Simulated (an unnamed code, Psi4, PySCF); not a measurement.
# How long does CCSD(T) take for C2HF3O2?

C2HF3O2 has 8 atoms, and is taken here as neutral and with spin multiplicity 1. A run at the CCSD(T)/def2-QZVPP level (422 basis functions) needed 18 s in the unnamed code, on one NVIDIA H100 GPU and 4 threads of an AMD EPYC 7R13 (Zen 3).

Neighbour distances: C–F 1.32 to 1.33 Å, C–O 1.19 to 1.33 Å, C–C 1.54 Å, O–H 0.97 Å. Single points, run with the unnamed code. Each run used one NVIDIA H100 GPU and 4 threads of an AMD EPYC 7R13 (Zen 3).

| Method | Basis | Energy (hartree) | Dipole (D) | Wall time | Notes |
| --- | --- | --- | --- | --- | --- |
| PBE-D4 | def2-TZVPP | −526.52466 | 2.13 | 2.4 s | also forces |
| r²SCAN-D4 | def2-TZVPP | −526.80912 | 2.19 | 3.0 s | also forces |
| B3LYP-D4 | def2-TZVPP | −527.04211 | 2.19 | 4.7 s | also forces |
| PBE0-D4 | def2-TZVPP | −526.51558 | 2.19 | 2.5 s | also forces |
| ωB97M-V | def2-TZVPP | −526.91298 | 2.18 | 2.7 s | also forces |
| PBE-QIDH | def2-TZVPP | −526.43952 | – | 2.4 s |  |
| MP2 | def2-TZVPP | −526.11800 | – | 4.6 s |  |
| CCSD(T) | def2-TZVPP | −526.17551 | – | 3.5 s |  |
| CCSD(T) | def2-QZVPP (422 functions) | −526.32418 | – | 18 s |  |

No ratio to PBE-D4/def2-TZVPP is drawn for the higher levels, because of different settings or a GPU on a shared host.

Another geometry was used too. Neighbour distances: C–F 1.32 to 1.33 Å, C–O 1.19 to 1.33 Å, C–C 1.55 Å, O–H 0.97 Å. Single points, run with the unnamed code. Settings: cc-pVDZ (103 functions). Hardware for each run: 1 thread of an Arm Neoverse V1.

| Method | Energy (hartree) | Correlation energy (hartree) | HOMO–LUMO gap (eV) | Wall time | Notes |
| --- | --- | --- | --- | --- | --- |
| PBE | −526.31168 | – | 5.26 | 9.0 s |  |
| HF | −524.40868 | – | 17.22 | 4.8 s |  |
| RPA@PBE | −526.04667 | −1.70888 | – | 19 s | 7 frozen orbitals |

With matching settings and hardware, RPA@PBE took about 2.1 times as long as PBE.

The geometry is the same as just above. Single points, run with Psi4 1.11. Settings: cc-pVDZ (103 functions).

| Method | Energy (hartree) | Correlation energy (hartree) | HOMO–LUMO gap (eV) | Dipole (D) | Hardware | Notes |
| --- | --- | --- | --- | --- | --- | --- |
| PBE | −526.31168 | – | 5.26 | 2.06 | 1 thread, Intel Xeon 6975P-C (Granite Rapids) |  |
| r²SCAN | −526.60476 | – | 5.85 | 2.17 | 1 thread, Intel Xeon 6975P-C (Granite Rapids) |  |
| HF | −524.40868 | – | 17.22 | 2.31 | 1 thread, AMD EPYC 7R43 (Zen 3) | also forces |
| ωB97M-V | −526.70828 | – | 13.02 | 2.14 | 1 thread, Intel Xeon 6975P-C (Granite Rapids) |  |
| B2PLYP | −526.41782 | – | – | – | 1 thread, Intel Xeon 6975P-C (Granite Rapids) | 7 frozen orbitals; density fitting for correlation |
| MP2 | −525.58097 | −1.17229 | – | – | 1 thread, AMD EPYC 7R43 (Zen 3) | 7 frozen orbitals |
| MP3 | −525.57921 | −1.17054 | – | – | 1 thread, Intel Xeon Platinum 8559C (Emerald Rapids) | 7 frozen orbitals |
| CCSD | −525.59609 | −1.18741 | – | – | 1 thread, Intel Xeon Platinum 8559C (Emerald Rapids) | 7 frozen orbitals |

MP2 gives 99 % of the correlation energy of CCSD.

Neighbour distances: C–F 1.32 to 1.33 Å, C–O 1.19 to 1.33 Å, C–C 1.54 Å, O–H 0.97 Å. Single points, run with PySCF 2.14.0 (with in-house routines). Settings: density fitting.

| Method | Basis | Energy (hartree) | HOMO–LUMO gap (eV) | Dipole (D) | Hardware |
| --- | --- | --- | --- | --- | --- |
| BP86-D3(BJ) | def2-TZVP (223 functions) | −527.04257 | 5.25 | 2.15 | 1 thread, Arm Neoverse V1 |
| r²SCAN-D3(BJ) | def2-TZVPD (283 functions) | −526.81022 | 5.77 | 2.18 | 1 thread, Arm Neoverse V2 |
| HF | def2-TZVP (223 functions) | −524.60656 | 17.03 | 2.30 | 1 thread, Arm Neoverse V1 |
| B3LYP-D3(BJ) | def2-TZVP (223 functions) | −527.04006 | 7.57 | 2.21 | 1 thread, Arm Neoverse V1 |

The CCSD/cc-pVDZ run was launched with `python calc.py`.

Times are wall-clock times, each measured once on a host shared with other jobs, which makes it rough. Other jobs may have used the GPU too. The unnamed code was a development build of December 2026, and later builds may differ in speed. Unless noted, its times include a search for a lower state from other starts. The results hold for the settings shown, and need not be converged.
